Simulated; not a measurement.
# C4H3: results and run times by method

C4H3 (SMILES [CH-]=C=C=C) has 7 atoms, and is taken here with a charge of −1 and with spin multiplicity 1. A run at the CCSD(T)/def2-SVPD level (104 basis functions) finished in 3.3 s, on 2 threads of an Intel Xeon 6975P-C (Granite Rapids).

Neighbour distances: C–C 1.30 to 1.34 Å, C–H 1.10 to 1.11 Å. Single points, run with an electronic-structure code. Each run used 2 threads of an Intel Xeon 6975P-C (Granite Rapids).

| Method | Basis | Energy (hartree) | Correlation energy (hartree) | HOMO–LUMO gap (eV) | Wall time | Notes |
| --- | --- | --- | --- | --- | --- | --- |
| PBE0 | def2-TZVPD (175 functions) | −153.96848 | – | 4.09 | 1.6 s | also forces |
| MP2 | def2-TZVPPD (199 functions) | −153.75795 | −0.63794 | – | 1.9 s | 4 frozen orbitals |
| CCSD(T) | def2-SVPD (104 functions) | −153.55662 | −0.60602 | – | 3.3 s | 4 frozen orbitals |

No ratio to PBE0/def2-TZVPD is drawn for MP2/def2-TZVPPD or CCSD(T)/def2-SVPD, since the runs differ in settings. The highest filled level lies above zero in at least one run, where the extra charge is then held only by the finite basis.

Another geometry was used too. Neighbour distances: C–C 1.24 to 1.34 Å, C–H 1.07 to 1.11 Å. Single point, run with an electronic-structure code. Settings: def2-SVPD (104 functions); no search from other starts. r²SCAN-D4 took 0.68 s on 2 threads of an Intel Xeon 6975P-C (Granite Rapids). Result: energy −153.89882 hartree.

The CCSD(T)/def2-SVPD run was launched with `dft run input.yaml --threads 2 --pin off --max-ram 4350MiB --events-out events.jsonl --progress --plain --runs-dir runs`.

Times are wall-clock times, each measured once on a host shared with other jobs, which makes it rough. The program was a development build of December 2026, and later builds may differ in speed. Unless noted, its times include a search for a lower state from other starts. Results belong to these settings; their convergence is not shown here.
